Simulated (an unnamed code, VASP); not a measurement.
PbSn23O48: PBEsol and HSE06

The system is a periodic cell of composition PbSn23O48. A run at the HSE06 level (72 atoms, 1×1×1 k mesh) needed 15 s in the unnamed code, on one NVIDIA GB200 GPU and 8 threads of an Arm Neoverse V2.

Cell: 72 atoms, edges of 9.557, 9.557 and 9.661 Å, angles of 90°, 12.26 Å³ per atom. Single point with forces, populations and analysis of states, computed with the unnamed code. Settings: plane waves to 420 eV with PAW; a 1×1×1 k mesh; no spin polarisation. HSE06 took 15 s on one NVIDIA GB200 GPU and 8 threads of an Arm Neoverse V2. Result: gap 2.58 eV, largest force 0.153 eV/Å.

Another cell: 72 atoms, edges of 9.565, 9.565 and 9.672 Å, angles of 90°, 12.29 Å³ per atom. Single point with forces and stress, computed with VASP 6.6.1. Settings: plane waves to 520 eV with PAW (O, Pb_d, Sn_d); a 1×1×1 shifted k mesh; no spin polarisation; symmetry off; PBEsol. Result: gap 2.02 eV, pressure 0.5 GPa, largest force 1.959 eV/Å.

The forces show that the atoms are well away from equilibrium.

The HSE06 run was launched with:
    dft run in.yaml --threads 8 --pin off --max-ram 118750MiB --runs-dir r --events-out ev --progress --plain --backend cuda --devices 0, --max-vram 170GiB

Times are wall-clock times, each measured once on a shared host, where other jobs can slow it. Other jobs may have used the GPU too. The times of the unnamed code are those of a development build of December 2026. Gaps are read on the k mesh, which can miss the band edges. The results hold for the settings shown, and need not be converged.
